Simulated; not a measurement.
# Timings for Si2N2H7Cl: LC-ωPBE and B97

Si2N2H7Cl has 12 atoms, and is taken here with a charge of −1 and with spin multiplicity 2. A run at the B97/x2c-TZVPPall level (286 basis functions) finished in 2.4 min, on 4 threads of an Arm Neoverse V1. Every run below took under five minutes.

Neighbour distances include: Si–Cl 2.08 Å, Si–Si 2.34 Å, Si–N 1.70 to 1.71 Å, Si–H 1.49 Å. Single point, run with an electronic-structure code. Settings: 6-31G* (96 functions); unrestricted; density fitting. LC-ωPBE took 5.0 s on 4 threads of an Arm Neoverse V1. Result: energy −1152.48674 hartree.

Another geometry was used too. Neighbour distances include: Si–Cl 1.97 Å, Si–Si 2.28 Å, Si–N 1.75 to 2.01 Å, Si–H 1.40 to 1.53 Å. The geometry need not be a minimum. Single point with forces, run with an electronic-structure code. Settings: x2c-TZVPPall (286 functions); unrestricted. B97 took 2.4 min on 4 threads of an Arm Neoverse V1. Result: energy −1155.48288 hartree.

The B97/x2c-TZVPPall run was launched with `dft run in.yaml --threads 4 --pin off --events-out ev --progress --plain --max-ram 10444MiB`.

Each time is the wall time of a single run on a host shared with other jobs, which makes it rough. The program was a development build of December 2026, and later builds may differ in speed. Unless noted, its times include a search for a lower state from other starts. The results hold for the settings shown, and need not be converged.
